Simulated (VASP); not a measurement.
# Timings for Be: PBE, HSE06 and more

The system is a crystal of composition Be. A run at the HSE06 level (1 atom, 12×12×12 k mesh) finished in 5.8 min in VASP, with 1 MPI rank on an Intel Xeon 6975P-C (Granite Rapids). Every run below took under ten minutes.

Cell: 1 atom, space group Fm-3m, edges of 2.232 Å, angles of 60°, 7.86 Å³ per atom. Single points, computed with VASP 6.6.1. Settings: plane waves to 520 eV with PAW (Be); no spin polarisation.

| Method | k mesh | Gap (eV) | Pressure (GPa) | Wall time | Hardware |
| --- | --- | --- | --- | --- | --- |
| PBE | 30×30×30 | none | 0.1 | 24 s | 1 MPI rank, Intel Xeon Platinum 8481C (Sapphire Rapids) |
| r²SCAN | 30×30×30 | none | 0.3 | 50 s | 1 MPI rank, Intel Xeon Platinum 8481C (Sapphire Rapids) |
| HSE06 | 12×12×12 | none | −0.3 | 5.8 min | 1 MPI rank, Intel Xeon 6975P-C (Granite Rapids) |

No ratio to PBE is drawn for r²SCAN or HSE06, because of different hardware or settings or possibly different loads on the hosts. The times of r²SCAN and HSE06 include a first step with PBE, which took 12 s and 1.6 s.

Starting cell: 1 atom, space group Fm-3m, edges of 2.256 Å, angles of 60°, 8.12 Å³ per atom. Relaxations of cell and atoms, computed with VASP 6.6.1. Settings: no spin polarisation.

| Method | Basis | k mesh | Relaxed volume (Å³/atom) | Gap (eV) | Wall time | Hardware |
| --- | --- | --- | --- | --- | --- | --- |
| PBEsol | PAW (Be), 600 eV | 25×25×25 | 7.82 | none | 19 s | 1 MPI rank, AMD EPYC 9R14 (Zen 4) |
| r²SCAN-D4 | PAW (Be), 660 eV | 14×14×14 | 7.85 | none | 95 s | 1 MPI rank, AMD EPYC 7R13 (Zen 3) |

No ratio is drawn from the two times, since the runs differ in hardware and settings. The time of r²SCAN-D4 includes a first relaxation with PBE, which took 11 s.

Each step of the HSE06 run was launched with `mpirun -np 1 vasp_std > vasp.out`.

Times are wall-clock times, each measured once on a host shared with other jobs, which makes it rough. Results belong to these settings; their convergence is not shown here.
